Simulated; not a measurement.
# How long does HSE06 take for Zr32BO64?

The system is a supercell of composition Zr32BO64. A run at the HSE06 level (97 atoms, 1×1×1 k mesh) finished in 6.6 min, on 8 threads of an Arm Neoverse V2, building on an earlier run. Every run below took under ten minutes.

Cell: 97 atoms, edges of 10.241, 10.241 and 10.568 Å, angles of 90°, 11.43 Å³ per atom. Single points with forces, computed with an electronic-structure code. Settings: a 1×1×1 k mesh; spin-polarised; total moment held. Hardware for each run: 8 threads of an Arm Neoverse V2.
- PBE (plane waves to 420 eV with PAW (an earlier set); started from an earlier run): 10 s; gap 0.69 eV, largest force 0.031 eV/Å, net moment 1.00 μB
- r²SCAN (plane waves to 500 eV with PAW (an earlier set)): 46 s; gap 1.17 eV, largest force 0.146 eV/Å, net moment 1.00 μB
- HSE06 (plane waves to 420 eV with PAW (an earlier set); started from an earlier run; also populations, field gradients and analysis of states): 6.6 min; gap 1.71 eV, largest force 0.259 eV/Å, net moment 1.00 μB

No ratio to PBE is drawn for r²SCAN or HSE06, since the runs differ in settings. From PBE to HSE06 the gap goes from 0.69 to 1.71 eV.

The HSE06 run was launched with `dft run input.yaml --threads 8 --pin off --max-ram 19783MiB --backend cpu --events-out ev --progress --plain --runs-dir out`.

Times are wall-clock times, each measured once on a shared host, where other jobs can slow it. The times of the program are those of a development build of December 2026. With spin, its times can include a search for a lower state. Gaps lie between the cell's highest filled and lowest empty level on the k mesh. Results belong to these settings; their convergence is not shown here.
